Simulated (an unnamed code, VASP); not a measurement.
# Timings for MoRh3B: r²SCAN

The system is a crystal of composition MoRh3B. A run at the r²SCAN level (5 atoms, 9×9×9 k mesh) took 67 s in the unnamed code, on 1 thread of an Arm Neoverse V1, building on an earlier run.

Starting cell: 5 atoms, space group Pm-3m, edges of 4.040 Å, angles of 90°, 13.19 Å³ per atom. Relaxation of cell and atoms, run with VASP 6.6.1. Settings: plane waves to 500 eV with PAW (B, Mo_sv, Rh_pv); a 5×5×5 k mesh; no spin polarisation; PBE. Result: relaxed volume 13.53 Å³/atom, no gap.

Another cell: 5 atoms, space group Pm-3m, edges of 3.901 Å, angles of 90°, 11.87 Å³ per atom. Single point with forces, stress, bands on a path, DOS, Bader charges, populations and fields on a grid, run with the unnamed code. Settings: plane waves to 500 eV with PAW; a 9×9×9 k mesh; no spin polarisation; started from an earlier run. r²SCAN took 67 s on 1 thread of an Arm Neoverse V1. Result: no gap, pressure 36.4 GPa.

The r²SCAN run was launched with `dft run input.yaml --threads 1 --pin off --max-ram 2560MiB --backend cpu --events-out ev --progress --plain --runs-dir out`.

Each time is the wall time of a single run on a shared host, where other jobs can slow it. The times of the unnamed code are those of a development build of December 2026. Results belong to these settings; their convergence is not shown here.
